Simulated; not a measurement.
# Timings for V2WOs: PBE and r²SCAN

The system is a crystal of composition V2WOs. A relaxation of cell and atoms at the r²SCAN level (4 atoms, 14×14×14 k mesh) needed 2.3 min, on 1 thread of an Arm Neoverse V1. Every run below took under five minutes.

Starting cell: 4 atoms, space group Fm-3m, edges of 4.310 Å, angles of 60°, 14.16 Å³ per atom. Relaxations of cell and atoms, computed with an electronic-structure code. Settings: a 14×14×14 k mesh; no spin polarisation.

| Method | Basis | Relaxed volume (Å³/atom) | Gap (eV) | Wall time | Hardware |
| --- | --- | --- | --- | --- | --- |
| PBE | PAW, 420 eV | 14.14 | none | 32 s | 1 thread, Arm Neoverse V2 |
| r²SCAN | PAW, 500 eV | 13.92 | none | 2.3 min | 1 thread, Arm Neoverse V1 |

No ratio is drawn from the two times, since the runs differ in hardware and settings.

The r²SCAN run was launched with `dft run input.yaml --threads 1 --pin off --max-ram 2560MiB --backend cpu --events-out ev --progress --plain --runs-dir out`.

Each time is the wall time of a single run on a host shared with other jobs, which makes it rough. The times of the program are those of a development build of December 2026. Results belong to these settings; their convergence is not shown here.
